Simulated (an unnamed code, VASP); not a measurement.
# YSn2 at 2 levels of theory: results, times and hardware

The system is a crystal of composition YSn2. A run at the HSE06 level (3 atoms, 3×3×3 k mesh) finished in 16 s in the unnamed code, on 2 threads of an Arm Neoverse V2.

Cell: 3 atoms, space group P6/mmm, edges of 4.614, 4.614 and 4.506 Å, angles of 90°, 90° and 60°, 27.70 Å³ per atom. Single point with forces, stress, DOS, Bader charges, populations and fields on a grid, computed with the unnamed code. Settings: plane waves to 420 eV with PAW; a 3×3×3 k mesh; no spin polarisation. HSE06 took 16 s on 2 threads of an Arm Neoverse V2. Result: no gap, pressure 5.2 GPa.

Another cell: 3 atoms, space group P6/mmm, edges of 5.161, 5.161 and 3.611 Å, angles of 90°, 90° and 120°, 27.77 Å³ per atom. Single point with forces, stress and fields on a grid, computed with VASP 6.6.1. Settings: plane waves to 500 eV with PAW (Sn_d, Y_sv); a 6×6×6 k mesh; no spin polarisation. PBE result: no gap, pressure 0.1 GPa.

The HSE06 run was launched with `dft run input.yaml --threads 2 --pin off --max-ram 5120MiB --backend cpu --events-out ev --progress --plain --runs-dir out`.

Each time is the wall time of a single run on a shared host, where other jobs can slow it. The times of the unnamed code are those of a development build of December 2026. The 3×3×3 mesh is coarse, and a denser one would cost more. Results belong to these settings; their convergence is not shown here.
